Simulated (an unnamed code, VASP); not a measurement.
# How long does G₀W₀@PBE take for CSO?

The system is a crystal of composition CSO. A run at the G₀W₀@PBE level (3 atoms, 4×4×4 k mesh) took 15 s in the unnamed code, on one NVIDIA H100 GPU and 2 threads of an AMD EPYC 7R13 (Zen 3).

Cell: 3 atoms, space group R3m, edges of 4.308 Å, angles of 99.7°, 25.35 Å³ per atom. Single points, computed with the unnamed code. Settings: a 4×4×4 k mesh; no spin polarisation.

| Method | Basis | Gap (eV) | Pressure (GPa) | Largest force (eV/Å) | Wall time | Hardware | Notes |
| --- | --- | --- | --- | --- | --- | --- | --- |
| PBE | all-electron LAPW | 4.96 | 0.0 | 0.931 | 21 s | 2 threads, Arm Neoverse V1 | also forces and stress |
| r²SCAN | PAW, 500 eV | 5.39 | −1.7 | 1.590 | 1.6 s | 2 threads, Intel Xeon 6975P-C (Granite Rapids) | also forces, stress and fields on a grid |
| HSE06 | PAW, 420 eV | 6.28 | −2.0 | 2.307 | 14 s | 1 × NVIDIA H100 + 2 threads, AMD EPYC 7R13 (Zen 3) | also forces, stress and bands on a path |
| PBE0 | PAW, 420 eV | 7.05 | −2.0 | 2.334 | 17 s | 1 × NVIDIA H100 + 2 threads, AMD EPYC 7R13 (Zen 3) | also forces, stress and bands on a path |
| G₀W₀@HSE06 | PAW, 420 eV | 9.45 | – | – | 21 s | 1 × NVIDIA H100 + 2 threads, AMD EPYC 7R13 (Zen 3) | 227 empty bands; screening to 120 eV; contour deformation |
| G₀W₀@PBE | PAW, 420 eV | 8.98 | – | – | 15 s | 1 × NVIDIA H100 + 2 threads, AMD EPYC 7R13 (Zen 3) | 563 empty bands; screening to 220 eV; contour deformation |

No ratio to PBE is drawn for the higher levels, since the runs differ in hardware and settings. The 9.45 eV of G₀W₀@HSE06 is a quasiparticle gap; its starting point has 6.28 eV. The forces show that the atoms are well away from equilibrium.

Another cell: 3 atoms, edges of 4.140, 4.140 and 4.120 Å, angles of 98.9°, 98.9° and 99°, 22.58 Å³ per atom. Single point with fields on a grid, run with the unnamed code. Settings: plane waves to 1240 eV with norm-conserving potentials; a 4×4×4 k mesh; no spin polarisation. RPA@PBE (response to 253 eV, extrapolated) took 17 min on one NVIDIA H100 GPU and 2 threads of an AMD EPYC 7R13 (Zen 3). Result: correlation energy −9.183 eV/atom.

Cell: 3 atoms, space group R3m, edges of 4.308 Å, angles of 99.7°, 25.35 Å³ per atom. Single points, computed with VASP 6.6.1. Settings: a 4×4×4 k mesh; no spin polarisation.

| Method | Basis | Gap (eV) | Pressure (GPa) | Largest force (eV/Å) | Hardware | Notes |
| --- | --- | --- | --- | --- | --- | --- |
| PBE | PAW (C, O, S), 520 eV | 4.96 | 0.2 | 0.028 | 1 MPI rank, Intel Xeon Platinum 8488C (Sapphire Rapids) | also forces and stress |
| r²SCAN | PAW (C, O, S), 660 eV | 5.39 | −1.6 | 0.874 | 1 MPI rank, Intel Xeon | also forces and stress |
| HSE06 | PAW (C, O, S), 520 eV | 6.29 | −1.8 | 1.533 | 4 MPI ranks, AMD EPYC 9R45 (Zen 5) | PRECFOCK = Fast; also forces, stress and bands on a path |
| G₀W₀@PBEsol | PAW (C_GW, O_GW, S_GW), 500 eV | 9.04 | – | – | 1 MPI rank, Intel Xeon | 68 bands; screening to 120 eV; PRECFOCK = Fast |
| evGW₀@PBEsol | PAW (C_GW, O_GW, S_GW), 500 eV | 9.51 | – | – | 4 MPI ranks, AMD EPYC 9R45 (Zen 5) | 325 bands; screening to 150 eV; 4 iterations; PRECFOCK = Fast |

From PBE to HSE06 the gap goes from 4.96 to 6.29 eV. The 9.04 eV of G₀W₀@PBEsol is a quasiparticle gap; its starting point has 4.95 eV.

The starting cell is the same as just above. Relaxations of cell and atoms, run with VASP 6.6.1. Settings: a 6×6×6 k mesh; no spin polarisation. Hardware for each run: 1 MPI rank on an AMD EPYC (Zen 5).

| Method | Basis | Relaxed volume (Å³/atom) | Gap (eV) |
| --- | --- | --- | --- |
| LDA | PAW (C, O, S), 600 eV | 17.79 | 4.27 |
| r²SCAN | PAW (C, O, S), 660 eV | 21.85 | 5.22 |

Each step of the r²SCAN (VASP, relaxation) run was launched with `mpirun -np 1 vasp_std > vasp.out`.

Each time is the wall time of a single run on a shared host, where other jobs can slow it. Other jobs may have used the GPU too. The times of the unnamed code are those of a development build of December 2026. Gaps are read on the k mesh, which can miss the band edges. Results belong to these settings; their convergence is not shown here.
